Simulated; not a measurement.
# The cost of calculations on CH5FN2Te

CH5FN2Te (SMILES NC(N)(F)[TeH]) has 10 atoms, and is taken here as neutral and with spin multiplicity 1. A run at the CCSD(T)/def2-TZVPP level (244 basis functions) finished in 5.0 min, on 4 threads of an Arm Neoverse V2. Every run below took under ten minutes.

Neighbour distances include: C–Te 2.19 Å, C–F 1.42 Å, C–N 1.40 to 1.41 Å, Te–H 1.66 Å. Single points, computed with an electronic-structure code. Settings: core potential. Each run used 4 threads of an Arm Neoverse V2.

| Method | Basis | Energy (hartree) | Correlation energy (hartree) | HOMO–LUMO gap (eV) | Dipole (D) | Wall time | Notes |
| --- | --- | --- | --- | --- | --- | --- | --- |
| LDA | def2-TZVPP (244 functions) | −516.31125 | – | 3.50 | – | 1.2 s |  |
| revPBE-D4 | def2-TZVPP (244 functions) | −518.57790 | – | 3.58 | – | 2.0 s |  |
| B97M-V | def2-TZVPP (244 functions) | −518.52028 | – | 4.01 | – | 9.5 s |  |
| r²SCAN-D4 | def2-TZVPP (244 functions) | −518.56927 | – | 3.98 | 1.89 | 5.0 s | also forces |
| HSE06-D4 | def2-TZVPP (244 functions) | −518.32272 | – | 4.69 | – | 3.3 s |  |
| PBE0-D4 | def2-TZVPP (244 functions) | −518.33674 | – | 5.46 | – | 2.9 s |  |
| r²SCANh-D4 | def2-TZVPP (244 functions) | −518.54356 | – | 4.68 | – | 5.5 s |  |
| PBE-QIDH | def2-TZVPP (244 functions) | −518.13223 | – | – | – | 6.5 s | 8 frozen orbitals |
| MP2 | def2-QZVPP (460 functions) | −517.75995 | −1.54165 | – | – | 23 s | 8 frozen orbitals |
| RPA@PBE | def2-TZVPP (244 functions) | −518.05831 | −1.91476 | – | – | 7.5 s | 8 frozen orbitals |
| CCSD(T) | def2-TZVPP (244 functions) | −517.56118 | −1.35600 | – | – | 5.0 min | 8 frozen orbitals |

At the same numerical settings on the same kind of machine, PBE-QIDH/def2-TZVPP took about 5.4 times as long as LDA/def2-TZVPP, RPA@PBE/def2-TZVPP about 6.3 times and CCSD(T)/def2-TZVPP about 250 times. No ratio to LDA/def2-TZVPP is drawn for r²SCAN-D4/def2-TZVPP or MP2/def2-QZVPP, since the runs differ in settings.

The CCSD(T)/def2-TZVPP run was launched with `dft run in.yaml --threads 4 --pin off --events-out ev --progress --plain --max-ram 10444MiB`.

Times are wall-clock times, each measured once on a host shared with other jobs, which makes it rough. The times of the program are those of a development build of December 2026. Unless noted, its times include a search for a lower state from other starts. Results belong to these settings; their convergence is not shown here.
